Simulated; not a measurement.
# ZnSi11N15 at 3 levels of theory: results, times and hardware

The system is a supercell of composition ZnSi11N15 with a charge of −1 per cell. A run at the HSE06 level (27 atoms, 1×1×1 shifted k mesh) took 11 s, on 8 threads of an Intel Xeon Platinum 8259CL (Cascade Lake), building on an earlier run. Every run below took under a minute.

Cell: 27 atoms, edges of 7.663, 7.663 and 5.852 Å, angles of 90°, 90° and 120°, 11.02 Å³ per atom. Single points with forces, run with an electronic-structure code. Settings: a 1×1×1 shifted k mesh; no spin polarisation. Each run used 8 threads of an Intel Xeon Platinum 8259CL (Cascade Lake).
- PBE (plane waves to 550 eV with PAW (an earlier set)): 1.9 s; gap 2.67 eV, largest force 0.025 eV/Å
- r²SCAN (plane waves to 500 eV with PAW (an earlier set)): 3.1 s; gap 3.03 eV, largest force 0.306 eV/Å
- HSE06 (plane waves to 420 eV with PAW (an earlier set); started from an earlier run; also populations and analysis of states): 11 s; gap 3.96 eV, largest force 0.417 eV/Å

No ratio to PBE is drawn for r²SCAN or HSE06, since the runs differ in settings.

The HSE06 run was launched with `dft run input.yaml --threads 8 --pin off --max-ram 18841MiB --backend cpu --events-out ev --progress --plain --runs-dir out`.

Times are wall-clock times, each measured once on a host shared with other jobs, which makes it rough. The times of the program are those of a development build of December 2026. Gaps lie between the cell's highest filled and lowest empty level on the k mesh. The 1×1×1 mesh is coarse, and a denser one would cost more. The results hold for the settings shown, and need not be converged.
